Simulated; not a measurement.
# Ga12As12H32: results and run times by method

Ga12As12H32 has 56 atoms, and is taken here as neutral and with spin multiplicity 1. A run at the PBE0-D4/def2-TZVP level (1344 basis functions) finished in 20 s, on one NVIDIA H100 GPU and 11 threads of an AMD EPYC 7R13 (Zen 3), building on an earlier run.

Neighbour distances: Ga–As 2.43 to 2.55 Å, As–H 1.53 Å, Ga–H 1.57 to 1.59 Å. Single points, computed with an electronic-structure code. Settings: no search from other starts; density fitting. Each one ran with one NVIDIA H100 GPU and 11 threads of an AMD EPYC 7R13 (Zen 3).

| Method | Basis | Energy (hartree) | HOMO–LUMO gap (eV) | Dipole (D) | Wall time | Notes |
| --- | --- | --- | --- | --- | --- | --- |
| PBE-D4 | def2-TZVP (1344 functions) | −49941.20542 | 3.49 | – | 8.0 s | started from an earlier run |
| r²SCAN-D4 | def2-SVP (928 functions) | −49942.32422 | 3.91 | 3.70 | 8.0 s | started from an earlier run; also forces |
| HF | 6-31G (712 functions) | −49900.28451 | 10.19 | – | 7.0 s |  |
| B3LYP-D4 | 6-31G (712 functions) | −49941.47822 | 4.86 | – | 7.5 s |  |
| PBE0-D4 | def2-TZVP (1344 functions) | −49942.50644 | 5.14 | – | 20 s | started from an earlier run |

No ratio to PBE-D4/def2-TZVP is drawn for r²SCAN-D4/def2-SVP, B3LYP-D4/6-31G or PBE0-D4/def2-TZVP, because of different settings or a start from an earlier run.

The PBE0-D4/def2-TZVP run was launched with `dft run in.yaml --threads 11 --pin off --events-out ev --progress --plain --max-ram 110592MiB --backend cuda --devices 0, --max-vram 75GiB`.

Each time is the wall time of a single run on a host shared with other jobs, which makes it rough. The times of the program are those of a development build of December 2026. The results hold for the settings shown, and need not be converged.
